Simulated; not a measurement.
# Timings for Ga4F4: PBE, RPA@PBE and more

Ga4F4 has 8 atoms, and is taken here as neutral and with spin multiplicity 1. A run at the RPA@PBE/def2-TZVP level (316 basis functions) took 19 s, on 4 threads of an Arm Neoverse V1, building on an earlier run. Every run below took under a minute.

Neighbour distances: Ga–F 1.97 to 2.20 Å. Single points, run with an electronic-structure code. Settings: no search from other starts. Each one ran with 4 threads of an Arm Neoverse V1.

| Method | Basis | Energy (hartree) | Correlation energy (hartree) | HOMO–LUMO gap (eV) | Dipole (D) | Wall time | Notes |
| --- | --- | --- | --- | --- | --- | --- | --- |
| PBE-D4 | def2-TZVP (316 functions) | −8097.74839 | – | 3.37 | 0.01 | 8.0 s | started from an earlier run; also forces |
| r²SCAN-D4 | def2-TZVP (316 functions) | −8099.06074 | – | 3.71 | – | 13 s | started from an earlier run |
| HF | STO-3G (92 functions) | −7995.67351 | – | 10.09 | – | 8.0 s |  |
| B3LYP-D4 | def2-TZVP (316 functions) | −8099.49630 | – | 4.69 | – | 17 s | started from an earlier run |
| LC-ωPBE | def2-TZVP (316 functions) | −8097.99567 | – | 9.29 | – | 10 s | started from an earlier run |
| PBE0-D4 | def2-TZVP (316 functions) | −8097.87375 | – | 4.96 | – | 19 s | started from an earlier run |
| B2PLYP | def2-TZVP (316 functions) | −8097.60948 | – | – | – | 26 s | 40 frozen orbitals; started from an earlier run |
| MP2 | def2-TZVP (316 functions) | −8093.05277 | −1.84997 | – | – | 20 s | 40 frozen orbitals; started from an earlier run |
| RPA@PBE | def2-TZVP (316 functions) | −8093.78585 | −2.75876 | – | – | 19 s | 40 frozen orbitals; started from an earlier run |

No ratio to PBE-D4/def2-TZVP is drawn for the higher levels, since the runs differ in settings.

The RPA@PBE/def2-TZVP run was launched with `dft run in.yaml --threads 4 --pin off --events-out ev --progress --plain --max-ram 4787MiB`.

Each time is the wall time of a single run on a host shared with other jobs, which makes it rough. The times of the program are those of a development build of December 2026. Results belong to these settings; their convergence is not shown here.
